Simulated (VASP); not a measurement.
# The cost of calculations on CaZn3S4

The system is a crystal of composition CaZn3S4. A run at the r²SCAN level (8 atoms, 6×6×6 k mesh) finished in 11 min in VASP, with 1 MPI rank on an Intel Xeon.

Cell: 8 atoms, space group I4/mmm, edges of 6.319 Å, angles of 129.8°, 129.8° and 73.7°, 18.14 Å³ per atom. Single points with forces and stress, run with VASP 6.6.1. Settings: a 6×6×6 k mesh; no spin polarisation. Hardware for each run: 1 MPI rank on an Intel Xeon.
- PBE (plane waves to 500 eV with PAW (Ca_sv, S, Zn); also fields on a grid): 3.4 min; no gap, pressure 1.8 GPa, largest force 0.016 eV/Å
- r²SCAN (plane waves to 550 eV with PAW (Ca_sv, S, Zn)): 11 min; gap 0.17 eV, pressure 0.2 GPa, largest force 0.015 eV/Å

No ratio is drawn from the two times, since the runs differ in settings. The time of r²SCAN includes a first step with PBE, which took 3.1 min.

Starting cell: 8 atoms, space group I4/mmm, edges of 6.365 Å, angles of 129.8°, 129.8° and 73.7°, 18.54 Å³ per atom. Relaxation of cell and atoms, computed with VASP 6.6.1. Settings: plane waves to 550 eV with PAW (Ca_sv, S, Zn); a 6×6×6 k mesh; no spin polarisation. r²SCAN took 86 min with 1 MPI rank on an Intel Xeon. Result: relaxed volume 18.18 Å³/atom, gap 0.17 eV.

The time of r²SCAN includes a first relaxation with PBE, which took 10 min.

Each step of the r²SCAN (single point) run was launched with `mpirun -np 1 vasp_std > vasp.out`.

Each time is the wall time of a single run on a shared host, where other jobs can slow it. Gaps are read on the k mesh, which can miss the band edges. Results belong to these settings; their convergence is not shown here.
